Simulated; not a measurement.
# GeH3S2: results and run times by method

GeH3S2 has 6 atoms, and is taken here with a charge of +1 and with spin multiplicity 1. A run at the CCSD(T)/def2-TZVPP level (174 basis functions) needed 61 s, on 2 threads of an Arm Neoverse V1.

Neighbour distances: Ge–S 2.42 Å, S–S 2.05 Å, Ge–H 1.59 Å, S–H 1.35 Å. Single points, computed with an electronic-structure code. Settings: def2-TZVPP (174 functions). Each run used 2 threads of an Arm Neoverse V1.
- PBE-D4: 2.2 s; energy −2874.27208 hartree
- r²SCAN-D4: 6.5 s; energy −2874.85169 hartree
- B3LYP-D4: 4.1 s; energy −2875.01479 hartree
- PBE0-D4: 4.0 s; energy −2874.38352 hartree, HOMO–LUMO gap 4.15 eV
- ωB97M-V: 13 s; energy −2874.75593 hartree
- CCSD(T) (19 frozen orbitals): 61 s; energy −2872.56805 hartree, correlation energy −0.64238 hartree

At the same numerical settings on the same kind of machine, r²SCAN-D4 took about 3.0 times as long as PBE-D4, ωB97M-V about 5.8 times and CCSD(T) about 28 times.

The CCSD(T) run was launched with `dft run in.yaml --threads 2 --pin off --events-out ev --progress --plain --max-ram 4352MiB`.

Times are wall-clock times, each measured once on a host shared with other jobs, which makes it rough. The program was a development build of December 2026, and later builds may differ in speed. Unless noted, its times include a search for a lower state from other starts. Results belong to these settings; their convergence is not shown here.
